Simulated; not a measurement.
Timings for SrIn31O48: PBE and r²SCAN

The system is a supercell of composition SrIn31O48. A run at the r²SCAN level (80 atoms, 1×1×1 k mesh) finished in 27 s, on 8 threads of an AMD EPYC 9R45 (Zen 5).

Cell: 80 atoms, edges of 10.289 Å, angles of 90°, 13.61 Å³ per atom. Single points with forces, run with an electronic-structure code. Settings: a 1×1×1 k mesh; spin-polarised; total moment held. Each one ran with 8 threads of an AMD EPYC 9R45 (Zen 5).

Method  Basis                         Gap (eV)  Largest force (eV/Å)  Net moment (μB)  Wall time  Notes
PBE     PAW (an earlier set), 420 eV  none      0.015                 1.00             3.2 s      started from an earlier run
r²SCAN  PAW (an earlier set), 500 eV  0.01      0.267                 1.00             27 s

No cost ratio is given, since the runs differ in settings.

The r²SCAN run was launched with:
    dft run input.yaml --threads 8 --pin off --max-ram 19783MiB --backend cpu --events-out ev --progress --plain --runs-dir out

Each time is the wall time of a single run on a host shared with other jobs, which makes it rough. The program was a development build of December 2026, and later builds may differ in speed. With spin, its times can include a search for a lower state. Gaps lie between the cell's highest filled and lowest empty level on the k mesh. The 1×1×1 mesh is coarse, and a denser one would cost more. Results belong to these settings; their convergence is not shown here.
